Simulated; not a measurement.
# Timings for BSi2H2F: r²SCAN, CCSD(T) and more

BSi2H2F has 6 atoms, and is taken here with a charge of +1 and with spin multiplicity 2. A run at the CCSD(T)/def2-SVP level (74 basis functions) took 11 s, on 1 thread of an Intel Xeon 6975P-C (Granite Rapids). Every run below took under a minute.

Neighbour distances: Si–F 1.60 Å, B–Si 1.93 to 1.96 Å, Si–H 1.48 Å, B–H 1.21 Å. Single points, run with an electronic-structure code. Settings: unrestricted. Each one ran with 1 thread of an Intel Xeon 6975P-C (Granite Rapids).

| Method | Basis | Energy (hartree) | Correlation energy (hartree) | Wall time | Notes |
| --- | --- | --- | --- | --- | --- |
| PBE0 | def2-TZVPD (181 functions) | −704.22655 | – | 14 s | also forces |
| MP2 | def2-TZVPP (174 functions) | −703.42242 | −0.50684 | 28 s | 12 frozen orbitals |
| CCSD(T) | def2-SVP (74 functions) | −703.00730 | −0.45627 | 11 s | 12 frozen orbitals |

No ratio to PBE0/def2-TZVPD is drawn for MP2/def2-TZVPP or CCSD(T)/def2-SVP, since the runs differ in settings. ⟨S²⟩ of the unrestricted determinant reaches 0.95, against 0.75 for a pure spin state.

Another geometry was used too. Neighbour distances: Si–F 1.59 Å, B–Si 1.90 to 1.96 Å, Si–H 1.45 Å, B–H 1.18 Å. Single point, computed with an electronic-structure code. Settings: def2-SVP (74 functions); unrestricted; no search from other starts. r²SCAN-D4 took 3.0 s on 1 thread of an Intel Xeon 6975P-C (Granite Rapids). Result: energy −704.12278 hartree.

The CCSD(T)/def2-SVP run was launched with `dft run input.yaml --threads 1 --pin off --max-ram 2610MiB --events-out events.jsonl --progress --plain --runs-dir runs`.

Each time is the wall time of a single run on a shared host, where other jobs can slow it. The times of the program are those of a development build of December 2026. Unless noted, its times include a search for a lower state from other starts. The results hold for the settings shown, and need not be converged.
